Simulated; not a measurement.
# Timings for C3H5Si: PBE, CCSD(T) and more

C3H5Si has 9 atoms, and is taken here with a charge of +1 and with spin multiplicity 1. A run at the CCSD(T)/def2-TZVPP level (205 basis functions) took 64 s, on 2 threads of an Intel Xeon Platinum 8259CL (Cascade Lake).

Neighbour distances: Si–C 1.74 to 1.77 Å, C–C 1.28 Å, Si–H 1.46 Å, C–H 1.09 Å. Single points, computed with an electronic-structure code. Settings: def2-TZVPP (205 functions). Each one ran with 2 threads of an Intel Xeon Platinum 8259CL (Cascade Lake).

| Method | Energy (hartree) | Correlation energy (hartree) | HOMO–LUMO gap (eV) | Wall time | Notes |
| --- | --- | --- | --- | --- | --- |
| PBE-D4 | −406.15697 | – | – | 3.5 s |  |
| r²SCAN-D4 | −406.35881 | – | – | 4.0 s |  |
| B3LYP-D4 | −406.49414 | – | – | 4.4 s |  |
| PBE0-D4 | −406.18499 | – | 3.30 | 4.0 s |  |
| ωB97M-V | −406.36924 | – | – | 11 s |  |
| CCSD(T) | −405.74432 | −0.64367 | – | 64 s | 8 frozen orbitals |

On like hardware and at like settings, r²SCAN-D4 took about 1.1 times as long as PBE-D4, ωB97M-V about 3.1 times and CCSD(T) about 18 times.

The CCSD(T) run was launched with `dft run in.yaml --threads 2 --pin off --events-out ev --progress --plain --max-ram 4352MiB`.

Each time is the wall time of a single run on a host shared with other jobs, which makes it rough. The program was a development build of December 2026, and later builds may differ in speed. Unless noted, its times include a search for a lower state from other starts. Results belong to these settings; their convergence is not shown here.
